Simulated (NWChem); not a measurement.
# How long does B3LYP take for CH3ClMgS?

CH3ClMgS (SMILES C[S][Mg][Cl]) has 7 atoms, and is taken here as neutral and with spin multiplicity 1. A run at the B3LYP/6-31G* level (78 basis functions) needed 41 s in NWChem, on 1 thread of an Intel Xeon Platinum 8488C (Sapphire Rapids). Every run below took under a minute.

Neighbour distances: Mg–Cl 2.18 Å, Mg–S 2.27 Å, C–S 1.83 Å, C–H 1.09 Å. Single points with forces, run with NWChem 7.3.0. Each run used 1 thread of an Intel Xeon Platinum 8488C (Sapphire Rapids).
- HF (3-21G, 54 functions): 4.2 s; energy −1090.86021 hartree, HOMO–LUMO gap 10.31 eV, dipole 2.12 D
- B3LYP (6-31G*, 78 functions; Cartesian functions): 41 s; energy −1098.49808 hartree, HOMO–LUMO gap 4.77 eV, dipole 1.84 D

No cost ratio is given, since the runs differ in settings.

The B3LYP/6-31G* run was launched with `python run.py`.

Times are wall-clock times, each measured once on a shared host, where other jobs can slow it. The results hold for the settings shown, and need not be converged.
